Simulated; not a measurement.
CaF2: results and run times by method

The system is a periodic cell of composition CaF2. A run at the HSE06 level (96 atoms, 1×1×1 shifted k mesh) needed 16 min, on 7 threads of an Arm Neoverse V2.

Cell: 96 atoms, space group P1, edges of 10.843 Å, angles of 90°, 13.28 Å³ per atom. Single points with forces, populations and analysis of states, computed with an electronic-structure code. Settings: plane waves to 420 eV with PAW; a 1×1×1 shifted k mesh; no spin polarisation; symmetry off. Each one ran with 7 threads of an Arm Neoverse V2.

Method  Gap (eV)  Largest force (eV/Å)  Wall time  Notes
PBEsol  7.52      0.795                 84 s       also stress
HSE06   9.77      0.859                 16 min

No cost ratio is given, since the runs differ in settings. The gap is 2.25 eV wider with HSE06 than with PBEsol. The forces show that the atoms are well away from equilibrium.

Times are wall-clock times, each measured once on a host shared with other jobs, which makes it rough. The program was a development build of December 2026, and later builds may differ in speed. Gaps are read on the k mesh, which can miss the band edges. Results belong to these settings; their convergence is not shown here.
